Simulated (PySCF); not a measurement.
# What ωB97X and PBE0 cost for C3H7FK

C3H7FK has 12 atoms, and is taken here with a charge of +1 and with spin multiplicity 1. An NMR calculation at the PBE0/pcSseg-1 level (141 basis functions) took 9.8 s in PySCF, on 1 thread of an Arm Neoverse V1. Every run below took under ten seconds.

Neighbour distances: K–F 2.46 Å, C–F 1.42 Å, C–C 1.50 to 1.52 Å, C–H 1.10 Å. NMR calculation, computed with PySCF 2.14.0 (with in-house routines). Settings: pcSseg-1 (141 functions); density fitting. PBE0 took 9.8 s on 1 thread of an Arm Neoverse V1. Result: mean C shielding 138.4 ppm, mean H shielding 28.74 ppm, HOMO–LUMO gap 8.35 eV.

The geometry is the same as above. Single point, run with PySCF 2.14.0 (with in-house routines). Settings: def2-TZVP (199 functions); density fitting. ωB97X-D3(BJ) took 9.1 s on 1 thread of an Arm Neoverse V1. Result: energy −818.31574 hartree, HOMO–LUMO gap 12.12 eV.

Times are wall-clock times, each measured once on a shared host, where other jobs can slow it. Results belong to these settings; their convergence is not shown here.
